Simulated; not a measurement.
# The cost of calculations on AlBNH2F2

AlBNH2F2 (SMILES FB[NH][Al+][F]) has 7 atoms, and is taken here with a charge of +1 and with spin multiplicity 1. A run at the r²SCAN-D4/def2-SVP level (84 basis functions) took 2.7 s, on 1 thread of an Arm Neoverse V2. Every run below took under ten seconds.

Neighbour distances include: Al–F 1.62 Å, Al–N 1.76 Å, B–F 1.29 Å, B–N 1.46 Å. Single points, computed with an electronic-structure code. Each run used 1 thread of an Arm Neoverse V2.
- r²SCAN-D4 (def2-SVP, 84 functions; no search from other starts): 2.7 s; energy −522.34289 hartree, HOMO–LUMO gap 4.41 eV
- HF (STO-3G, 31 functions): 0.18 s; energy −514.36505 hartree

No ratio is drawn from the two times, since the runs differ in settings.

The r²SCAN-D4/def2-SVP run was launched with `dft run input.yaml --threads 1 --pin off --max-ram 2610MiB --events-out events.jsonl --progress --plain --runs-dir runs`.

Each time is the wall time of a single run on a host shared with other jobs, which makes it rough. The program was a development build of December 2026, and later builds may differ in speed. Unless noted, its times include a search for a lower state from other starts. The results hold for the settings shown, and need not be converged.
